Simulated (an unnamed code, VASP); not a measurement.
# LiPdCl3 at 2 levels of theory: results, times and hardware

The system is a crystal of composition LiPdCl3. A relaxation of cell and atoms at the r²SCAN+rVV10 level (10 atoms, 4×4×4 k mesh) needed 85 s in the unnamed code, on 4 threads of an Arm Neoverse V1.

Starting cell: 10 atoms, space group R3c, edges of 6.750 Å, angles of 55.1°, 19.27 Å³ per atom. Relaxation of cell and atoms, computed with the unnamed code. Further output: fields on a grid. Settings: plane waves to 500 eV with PAW; a 4×4×4 k mesh; no spin polarisation. r²SCAN+rVV10 took 85 s on 4 threads of an Arm Neoverse V1. Result: relaxed volume 19.44 Å³/atom, no gap.

The cell is the same as at the start above. Single point with forces, stress and fields on a grid, run with VASP 6.6.1. Settings: plane waves to 750 eV with PAW (Cl, Li_sv, Pd); a 4×4×4 k mesh; no spin polarisation; PBEsol with 1 MPI rank on an Intel Xeon. Result: no gap, pressure 0.0 GPa, largest force 0.006 eV/Å.

The r²SCAN+rVV10 run was launched with `dft run input.yaml --threads 4 --pin off --max-ram 4608MiB --backend cpu --events-out ev --progress --plain --runs-dir out`.

Each time is the wall time of a single run on a shared host, where other jobs can slow it. The unnamed code was a development build of December 2026, and later builds may differ in speed. The results hold for the settings shown, and need not be converged.
